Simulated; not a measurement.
# C2H4FIn: results and run times by method

C2H4FIn has 8 atoms, and is taken here with a charge of +1 and with spin multiplicity 2. A run at the CAM-B3LYP-D3(BJ)/ANO-RCC-VTZP level (214 basis functions) took 72 s, on 2 threads of an Arm Neoverse V2. Every run below took under five minutes.

Neighbour distances: In–F 1.93 Å, In–C 2.11 to 2.12 Å, C–C 1.59 Å, C–H 1.09 Å. Single point with forces, computed with an electronic-structure code. Settings: ANO-RCC-VTZP (214 functions); restricted open-shell. CAM-B3LYP-D3(BJ) took 72 s on 2 threads of an Arm Neoverse V2. Result: energy −6059.48358 hartree.

Another geometry was used too. Neighbour distances: In–F 1.84 Å, In–C 2.22 to 2.25 Å, C–C 1.59 Å, C–H 0.95 to 1.14 Å. The geometry need not be a minimum. Single point, computed with an electronic-structure code. Settings: def2-TZVPD (206 functions); unrestricted; core potential. ωB97X-V took 21 s on 2 threads of an Arm Neoverse V2. Result: energy −368.22846 hartree.

The CAM-B3LYP-D3(BJ)/ANO-RCC-VTZP run was launched with `dft run in.yaml --threads 2 --pin off --events-out ev --progress --plain --max-ram 4352MiB`.

Each time is the wall time of a single run on a host shared with other jobs, which makes it rough. The times of the program are those of a development build of December 2026. Unless noted, its times include a search for a lower state from other starts. Results belong to these settings; their convergence is not shown here.
